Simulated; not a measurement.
The cost of calculations on Be4Te3S

The system is a crystal of composition Be4Te3S. A run at the r²SCAN level (8 atoms, 6×6×6 k mesh) needed 32 s, on 2 threads of an Arm Neoverse N1.

Cell: 8 atoms, space group I-42m, edges of 6.677 Å, angles of 131.7°, 131.7° and 70.7°, 20.34 Å³ per atom. Single points with forces and stress, run with an electronic-structure code. Settings: a 6×6×6 k mesh; no spin polarisation. Each one ran with 2 threads of an Arm Neoverse N1.

Method  Basis        Gap (eV)  Pressure (GPa)  Largest force (eV/Å)  Wall time  Notes
PBE     PAW, 420 eV  2.03      0.2             0.020                 19 s       also bands on a path
r²SCAN  PAW, 500 eV  2.40      0.0             0.000                 32 s

No ratio is drawn from the two times, since the runs differ in settings.

The r²SCAN run was launched with:
    dft run input.yaml --threads 2 --pin off --max-ram 3686MiB --backend cpu --events-out ev --progress --plain --runs-dir out

Each time is the wall time of a single run on a shared host, where other jobs can slow it. The program was a development build of December 2026, and later builds may differ in speed. Gaps are read on the k mesh, which can miss the band edges. The results hold for the settings shown, and need not be converged.
